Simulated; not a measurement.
# Timings for C2H7F3MoO3: BLYP, CCSD(T) and more

C2H7F3MoO3 (SMILES C[O][Mo]([OH])([F])([F])([F])[O]C) has 16 atoms, and is taken here as neutral and with spin multiplicity 1. A run at the CCSD(T)/def2-TZVPP level (402 basis functions) took 51 s, on one NVIDIA H100 GPU and 5 threads of an AMD EPYC 7R13 (Zen 3). Every run below took under a minute.

Neighbour distances include: Mo–F 1.87 to 1.88 Å, Mo–O 1.82 to 1.88 Å, C–O 1.40 Å, O–H 0.96 Å. Single points, run with an electronic-structure code. Settings: core potential. Hardware for each run: one NVIDIA H100 GPU and 5 threads of an AMD EPYC 7R13 (Zen 3).

| Method | Basis | Energy (hartree) | Correlation energy (hartree) | HOMO–LUMO gap (eV) | Dipole (D) | Wall time | Notes |
| --- | --- | --- | --- | --- | --- | --- | --- |
| BLYP-D4 | def2-TZVPP (402 functions) | −674.25264 | – | 3.62 | – | 11 s |  |
| revPBE-D4 | def2-TZVPP (402 functions) | −674.22338 | – | 3.65 | – | 11 s |  |
| B97M-V | def2-TZVPP (402 functions) | −674.15514 | – | 4.00 | – | 9.0 s |  |
| r²SCAN-D4 | def2-TZVPP (402 functions) | −674.10068 | – | 3.92 | 3.69 | 8.5 s | also forces |
| HSE06-D4 | def2-TZVPP (402 functions) | −673.64367 | – | 4.97 | – | 9.0 s |  |
| PBE0-D4 | def2-TZVPP (402 functions) | −673.67150 | – | 5.75 | – | 7.5 s |  |
| r²SCANh-D4 | def2-TZVPP (402 functions) | −674.02583 | – | 4.72 | – | 11 s |  |
| PBE-QIDH | def2-TZVPP (402 functions) | −673.51381 | – | – | – | 13 s | 8 frozen orbitals |
| MP2 | def2-QZVPP (747 functions) | −673.28046 | −2.64967 | – | – | 13 s | 8 frozen orbitals |
| RPA@PBE | def2-TZVPP (402 functions) | −674.07808 | −3.65026 | – | – | 12 s | 8 frozen orbitals |
| CCSD(T) | def2-TZVPP (402 functions) | −673.11767 | −2.52120 | – | – | 51 s | 8 frozen orbitals |

No ratio to BLYP-D4/def2-TZVPP is drawn for the higher levels, because of different settings or a GPU on a shared host. A busy host probably lengthened several of these runs.

The CCSD(T)/def2-TZVPP run was launched with `dft run in.yaml --threads 5 --pin off --events-out ev --progress --plain --max-ram 66560MiB --backend cuda --devices 0, --max-vram 37GiB`.

Each time is the wall time of a single run on a shared host, where other jobs can slow it. Other jobs may have used the GPU too. The program was a development build of December 2026, and later builds may differ in speed. Unless noted, its times include a search for a lower state from other starts. The results hold for the settings shown, and need not be converged.
